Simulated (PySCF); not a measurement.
# Timings for CH5OP: PBE, CCSD(T) and more

CH5OP has 8 atoms, and is taken here as neutral and with spin multiplicity 1. A run at the CCSD(T)/def2-TZVPP level (174 basis functions) took 3.4 min in PySCF, on 2 threads of an Intel Xeon Platinum 8259CL (Cascade Lake).

Neighbour distances: P–O 1.63 Å, C–O 1.41 Å, P–H 1.43 Å, C–H 1.09 to 1.10 Å. Single points, run with PySCF 2.14.0. Settings: def2-TZVPP (174 functions); density fitting. Each run used 2 threads of an Intel Xeon Platinum 8259CL (Cascade Lake).

| Method | Energy (hartree) | Correlation energy (hartree) | HOMO–LUMO gap (eV) | Dipole (D) | Wall time | Notes |
| --- | --- | --- | --- | --- | --- | --- |
| PBE-D4 | −457.44281 | – | 5.26 | 1.78 | 10 s |  |
| SVWN5 | −455.54888 | – | 5.10 | 1.87 | 7.2 s |  |
| r²SCAN-D4 | −457.64710 | – | 5.83 | 1.87 | 16 s |  |
| B3LYP-D4 | −457.77225 | – | 7.01 | 1.80 | 7.8 s |  |
| PBE0-D4 | −457.47934 | – | 7.44 | 1.87 | 7.8 s |  |
| ωB97M-V | −457.66407 | – | 11.58 | 1.78 | 46 s |  |
| PBE-QIDH | −457.37421 | – | – | – | 9.0 s | 7 frozen orbitals |
| MP2 | −457.00323 | −0.57056 | – | – | 2.1 s | 7 frozen orbitals |
| CCSD(T) | −457.06262 | −0.62995 | – | – | 3.4 min | 7 frozen orbitals |

On like hardware and at like settings, ωB97M-V took about 4.5 times as long as PBE-D4, PBE-QIDH about 0.88 times and CCSD(T) about 20 times. A ratio under one can come from fewer iterations or a quieter host. No ratio to PBE-D4 is drawn for MP2, because of a very short run. MP2 gives 91 % of the correlation energy of CCSD(T).

The CCSD(T) run was launched with `python input.py`.

Times are wall-clock times, each measured once on a shared host, where other jobs can slow it. The results hold for the settings shown, and need not be converged.
